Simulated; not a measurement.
# What PBE and HSE06 cost for In8Al18As7

The system is an interface cell of composition In8Al18As7. A run at the HSE06 level (33 atoms, 6×6×1 k mesh) finished in 14 min, on 4 threads of an Intel Xeon 6975P-C (Granite Rapids).

Cell: 33 atoms, edges of 4.284, 4.284 and 40.579 Å, angles of 90°. Single points, run with an electronic-structure code. Settings: plane waves to 420 eV with PAW; no spin polarisation. Each one ran with 4 threads of an Intel Xeon 6975P-C (Granite Rapids).

| Method | k mesh | Gap (eV) | Wall time |
| --- | --- | --- | --- |
| PBE | 10×10×1 | none | 33 s |
| HSE06 | 6×6×1 | none | 14 min |

No ratio is drawn from the two times, since the runs differ in settings.

The HSE06 run was launched with `dft run input.yaml --threads 4 --pin off --max-ram 11776MiB --backend cpu --events-out ev --progress --plain --runs-dir out`.

Each time is the wall time of a single run on a host shared with other jobs, which makes it rough. The times of the program are those of a development build of December 2026. The results hold for the settings shown, and need not be converged.
